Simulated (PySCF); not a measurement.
# How long does PBE0 take for C6H14AsB?

C6H14AsB (SMILES CB(C)C1CCC[AsH]1) has 22 atoms, and is taken here as neutral and with spin multiplicity 1. An NMR calculation at the PBE0/pcSseg-1 level (230 basis functions) needed 25 s in PySCF, on 1 thread of an AMD EPYC 9R45 (Zen 5).

Neighbour distances include: C–As 1.98 to 2.05 Å, C–C 1.52 to 1.53 Å, B–C 1.56 to 1.58 Å, As–H 1.53 Å. NMR calculations, computed with PySCF 2.14.0 (with in-house routines). Settings: pcSseg-1 (230 functions); density fitting. Each run used 1 thread of an AMD EPYC 9R45 (Zen 5).
- CAM-B3LYP: 35 s; mean C shielding 154.3 ppm, mean H shielding 29.93 ppm, HOMO–LUMO gap 9.25 eV
- PBE0 (continuum solvent, chloroform): 25 s; mean C shielding 156.0 ppm, mean H shielding 29.76 ppm, HOMO–LUMO gap 6.91 eV

No ratio is drawn from the two times, since the runs differ in settings.

Times are wall-clock times, each measured once on a host shared with other jobs, which makes it rough. Results belong to these settings; their convergence is not shown here.
